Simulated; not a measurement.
Timings for C4H7BrSi: r²SCAN, CCSD(T) and more

C4H7BrSi (SMILES C=CC=C([SiH3])Br) has 13 atoms, and is taken here as neutral and with spin multiplicity 1. A run at the CCSD(T)/def2-SVP level (141 basis functions) finished in 39 s, on 2 threads of an Intel Xeon Platinum 8259CL (Cascade Lake).

Neighbour distances include: C–Br 1.90 Å, Si–C 1.87 Å, C–C 1.34 to 1.45 Å, Si–H 1.49 Å. Single points, computed with an electronic-structure code. Each one ran with 2 threads of an Intel Xeon Platinum 8259CL (Cascade Lake).

Method   Basis                       Energy (hartree)  Correlation energy (hartree)  Wall time  Notes
MP2      def2-TZVPP (312 functions)  −3017.96740       −1.04561                      20 s       18 frozen orbitals
CCSD(T)  def2-SVP (141 functions)    −3017.28250       −0.95072                      39 s       18 frozen orbitals

No cost ratio is given, since the runs differ in settings.

Another geometry was used too. Neighbour distances include: C–Br 1.92 Å, Si–C 1.89 Å, C–C 1.33 to 1.44 Å, Si–H 1.46 Å. Single point, run with an electronic-structure code. Settings: def2-SVP (141 functions); no search from other starts. r²SCAN-D4 took 3.3 s on 2 threads of an Intel Xeon Platinum 8259CL (Cascade Lake). Result: energy −3019.58883 hartree, HOMO–LUMO gap 3.80 eV.

The CCSD(T)/def2-SVP run was launched with:
    dft run input.yaml --threads 2 --pin off --max-ram 5220MiB --events-out events.jsonl --progress --plain --runs-dir runs

Each time is the wall time of a single run on a host shared with other jobs, which makes it rough. The program was a development build of December 2026, and later builds may differ in speed. Unless noted, its times include a search for a lower state from other starts. Results belong to these settings; their convergence is not shown here.
